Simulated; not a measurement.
# What PBEsol and HSE06 cost for In63SnP64

The system is a supercell of composition In63SnP64 with a charge of −1 per cell. A run at the HSE06 level (128 atoms, 1×1×1 shifted k mesh) took 2.8 min, on one NVIDIA GB200 GPU and 8 threads of an Arm Neoverse V2. Every run below took under five minutes.

Cell: 128 atoms, edges of 16.626 Å, angles of 60°, 25.39 Å³ per atom. Single point with forces, populations and analysis of states, computed with an electronic-structure code. Settings: plane waves to 420 eV with PAW; a 1×1×1 shifted k mesh; no spin polarisation; symmetry off. HSE06 took 2.8 min on one NVIDIA GB200 GPU and 8 threads of an Arm Neoverse V2. Result: largest force 0.033 eV/Å.

At one k point in this cell, the results of HSE06 may be off.

Starting cell: 128 atoms, edges of 16.626 Å, angles of 60°, 25.39 Å³ per atom. Its atoms' positions may differ from those above. Relaxation of the atoms, run with an electronic-structure code. Further output: populations. Settings: plane waves to 420 eV with PAW; a 1×1×1 shifted k mesh; no spin polarisation; symmetry off. PBEsol took 11 s on one NVIDIA GB200 GPU and 8 threads of an Arm Neoverse V2. Result: gap 0.28 eV.

The HSE06 run was launched with `dft run in.yaml --threads 8 --pin off --max-ram 118750MiB --runs-dir r --events-out ev --progress --plain --backend cuda --devices 0, --max-vram 170GiB`.

Times are wall-clock times, each measured once on a shared host, where other jobs can slow it. Other jobs may have used the GPU too. The times of the program are those of a development build of December 2026. Gaps lie between the cell's highest filled and lowest empty level on the k mesh. Results belong to these settings; their convergence is not shown here.
